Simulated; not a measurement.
# RuCo3 at 2 levels of theory: results, times and hardware

The system is a crystal of composition RuCo3. A relaxation of cell and atoms at the r²SCAN level (4 atoms, 6×6×6 k mesh) took 22 s, on 1 thread of an AMD EPYC 9B45 (Zen 5).

Starting cell: 4 atoms, space group Pm-3m, edges of 3.574 Å, angles of 90°, 11.41 Å³ per atom. Relaxations of cell and atoms, computed with an electronic-structure code. Further output: populations. Settings: spin-polarised.

| Method | Basis | k mesh | Relaxed volume (Å³/atom) | Gap (eV) | Net moment (μB) | Wall time | Hardware |
| --- | --- | --- | --- | --- | --- | --- | --- |
| PBE | PAW, 420 eV | 14×14×14 | 11.51 | none | 4.02 | 5.6 min | 1 thread, Intel Xeon at 2.5 GHz (Skylake/Cascade Lake) |
| r²SCAN | PAW, 500 eV | 6×6×6 | 11.92 | none | 7.36 | 22 s | 1 thread, AMD EPYC 9B45 (Zen 5) |

No cost ratio is given, since the runs differ in hardware and settings.

The r²SCAN run was launched with `dft run input.yaml --threads 1 --pin off --max-ram 2560MiB --backend cpu --events-out ev --progress --plain --runs-dir out`.

Times are wall-clock times, each measured once on a host shared with other jobs, which makes it rough. The times of the program are those of a development build of December 2026. With spin, its times can include a search for a lower state. Some runs may not have reached the lowest state. Results belong to these settings; their convergence is not shown here.
